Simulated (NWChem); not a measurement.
# Timings for C2H2FOP: TPSS, PBE0 and more

C2H2FOP (SMILES O=[PH]1C=C1F) has 7 atoms, and is taken here as neutral and with spin multiplicity 1. A run at the PBE0/def2-SVP level (84 basis functions) took 27 s in NWChem, on 1 thread of an Intel Xeon 6975P-C (Granite Rapids).

Neighbour distances include: P–O 1.46 Å, C–P 1.79 to 1.81 Å, C–F 1.32 Å, C–C 1.34 Å. Single points, run with NWChem 7.3.0. Each run used 1 thread of an Intel Xeon 6975P-C (Granite Rapids).

| Method | Basis | Energy (hartree) | Correlation energy (hartree) | HOMO–LUMO gap (eV) | Dipole (D) | Wall time | Notes |
| --- | --- | --- | --- | --- | --- | --- | --- |
| TPSS | 3-21G (53 functions) | −590.59547 | – | 5.25 | 2.94 | 41 s | also forces |
| HF | def2-SVPD (126 functions) | −591.55140 | – | 14.01 | 3.91 | 47 s | also forces |
| B3LYP | 6-31G* (83 functions) | −593.73323 | – | 7.22 | 3.28 | 31 s | Cartesian functions; also forces |
| PBE0 | def2-SVP (84 functions) | −593.04722 | – | 7.47 | 3.22 | 27 s | also forces |
| CCSD | STO-3G (31 functions) | −584.78477 | −0.28361 | – | – | 6.6 s | 9 frozen orbitals |

No ratio to TPSS/3-21G is drawn for B3LYP/6-31G*, PBE0/def2-SVP or CCSD/STO-3G, since the runs differ in settings.

The PBE0/def2-SVP run was launched with `nwchem calc.nw > calc.out`.

Each time is the wall time of a single run on a shared host, where other jobs can slow it. Results belong to these settings; their convergence is not shown here.
